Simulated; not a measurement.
What SVWN5 and revPBE0 cost for MoHSOF3

MoHSOF3 has 7 atoms, and is taken here with a charge of −1 and with spin multiplicity 2. A run at the revPBE0-D4/x2c-TZVPPall level (259 basis functions) finished in 1.7 min, on 2 threads of an AMD EPYC 7R13 (Zen 3). Every run below took under five minutes.

Neighbour distances: Mo–S 2.07 Å, Mo–F 1.84 to 1.85 Å, Mo–O 1.85 Å, O–H 0.96 Å. Single point with forces, run with an electronic-structure code. Settings: x2c-TZVPPall (259 functions); unrestricted. revPBE0-D4 took 1.7 min on 2 threads of an AMD EPYC 7R13 (Zen 3). Result: energy −4823.50186 hartree.

Another geometry was used too. Neighbour distances: Mo–S 2.05 Å, Mo–F 1.83 to 1.89 Å, Mo–O 1.92 Å, O–H 1.18 Å. The geometry need not be a minimum. Single point with forces, computed with an electronic-structure code. Settings: x2c-TZVPPall (259 functions); unrestricted. SVWN5 took 13 s on 2 threads of an AMD EPYC 7R13 (Zen 3). Result: energy −4815.43813 hartree.

The revPBE0-D4 run was launched with:
    dft run in.yaml --threads 2 --pin off --events-out ev --progress --plain --max-ram 22528MiB --backend cpu

Each time is the wall time of a single run on a shared host, where other jobs can slow it. The program was a development build of December 2026, and later builds may differ in speed. Unless noted, its times include a search for a lower state from other starts. Results belong to these settings; their convergence is not shown here.
